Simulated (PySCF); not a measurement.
# Timings for C4H10BBr: KT2 and PBE0

C4H10BBr (SMILES CC(C)(C)BBr) has 16 atoms, and is taken here as neutral and with spin multiplicity 1. A TDDFT calculation at the PBE0/aug-cc-pVDZ level (241 basis functions) needed 69 s in PySCF, on 1 thread of an Arm Neoverse N1. Every run below took under five minutes.

Neighbour distances include: B–Br 1.86 Å, C–C 1.54 Å, B–C 1.59 Å, C–H 1.09 Å. TDDFT calculation with polarisability, computed with PySCF 2.14.0 (with in-house routines). Settings: aug-cc-pVDZ (241 functions); density fitting. PBE0 (6 singlets and 2 triplets) took 69 s on 1 thread of an Arm Neoverse N1. Result: lowest singlet excitation 4.66 eV, HOMO–LUMO gap 6.30 eV.

The geometry is the same as above. NMR calculation with field gradients and a triplet excitation, run with PySCF 2.14.0 (with in-house routines). Settings: cc-pVDZ (147 functions); density fitting. KT2 took 70 s on 1 thread of an Arm Neoverse N1. Result: mean C shielding 165.0 ppm, mean H shielding 29.79 ppm, HOMO–LUMO gap 4.17 eV.

Each time is the wall time of a single run on a shared host, where other jobs can slow it. The results hold for the settings shown, and need not be converged.
